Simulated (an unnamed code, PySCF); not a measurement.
# What r²SCAN cost for C4H8SSi

C4H8SSi (SMILES [SiH3]SC1=CCC1) has 14 atoms, and is taken here as neutral and with spin multiplicity 1.

Neighbour distances include: Si–S 2.15 Å, C–S 1.75 Å, C–C 1.33 to 1.55 Å, Si–H 1.45 to 1.46 Å. Single points, run with the unnamed code. Hardware for each run: 4 threads of an Arm Neoverse V1.
- r²SCAN-D4 (def2-SVP, 132 functions; no search from other starts): 1.9 s; energy −844.40140 hartree
- HF (STO-3G, 46 functions): 0.18 s; energy −833.02541 hartree

No ratio is drawn from the two times, since the runs differ in settings.

Another geometry was used too. Neighbour distances include: Si–S 2.15 Å, C–S 1.74 Å, C–C 1.34 to 1.55 Å, Si–H 1.45 to 1.46 Å. TDDFT calculation with polarisability, computed with PySCF 2.14.0 (with in-house routines). Settings: def2-SVPD (195 functions); density fitting; PBE0 (6 singlets and 2 triplets). Result: lowest singlet excitation 5.12 eV, HOMO–LUMO gap 6.31 eV.

The r²SCAN-D4/def2-SVP run was launched with `dft run input.yaml --threads 4 --pin off --max-ram 7830MiB --events-out events.jsonl --progress --plain --runs-dir runs`.

Each time is the wall time of a single run on a shared host, where other jobs can slow it. The unnamed code was a development build of December 2026, and later builds may differ in speed. Unless noted, its times include a search for a lower state from other starts. Results belong to these settings; their convergence is not shown here.
